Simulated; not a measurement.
# Timings for C3H5F3O2: r²SCAN, CCSD(T) and more

C3H5F3O2 (SMILES OCCOC(F)(F)F) has 13 atoms, and is taken here as neutral and with spin multiplicity 1. A run at the CCSD(T)/def2-SVP level (137 basis functions) needed 33 s, on 4 threads of an Arm Neoverse V2.

Neighbour distances include: C–F 1.34 to 1.36 Å, C–O 1.35 to 1.45 Å, C–C 1.52 Å, O–H 0.98 Å. Single points, computed with an electronic-structure code. Each one ran with 4 threads of an Arm Neoverse V2.

| Method | Basis | Energy (hartree) | Correlation energy (hartree) | HOMO–LUMO gap (eV) | Dipole (D) | Wall time | Notes |
| --- | --- | --- | --- | --- | --- | --- | --- |
| PBE0 | def2-SVPD (215 functions) | −566.34775 | – | 8.95 | 1.83 | 4.8 s | also forces |
| MP2 | def2-TZVPP (318 functions) | −566.52155 | −1.71440 | – | – | 6.6 s | 8 frozen orbitals |
| CCSD(T) | def2-SVP (137 functions) | −565.51857 | −1.39991 | – | – | 33 s | 8 frozen orbitals |

No ratio to PBE0/def2-SVPD is drawn for MP2/def2-TZVPP or CCSD(T)/def2-SVP, since the runs differ in settings.

Another geometry was used too. Neighbour distances include: C–F 1.32 to 1.35 Å, C–O 1.32 to 1.44 Å, C–C 1.53 Å, O–H 0.96 Å. Single point, run with an electronic-structure code. Settings: def2-SVP (137 functions); no search from other starts. r²SCAN-D4 took 1.5 s on 4 threads of an Arm Neoverse V2. Result: energy −566.60880 hartree.

The CCSD(T)/def2-SVP run was launched with `dft run input.yaml --threads 4 --pin off --max-ram 7830MiB --events-out events.jsonl --progress --plain --runs-dir runs`.

Each time is the wall time of a single run on a shared host, where other jobs can slow it. The times of the program are those of a development build of December 2026. Unless noted, its times include a search for a lower state from other starts. The results hold for the settings shown, and need not be converged.
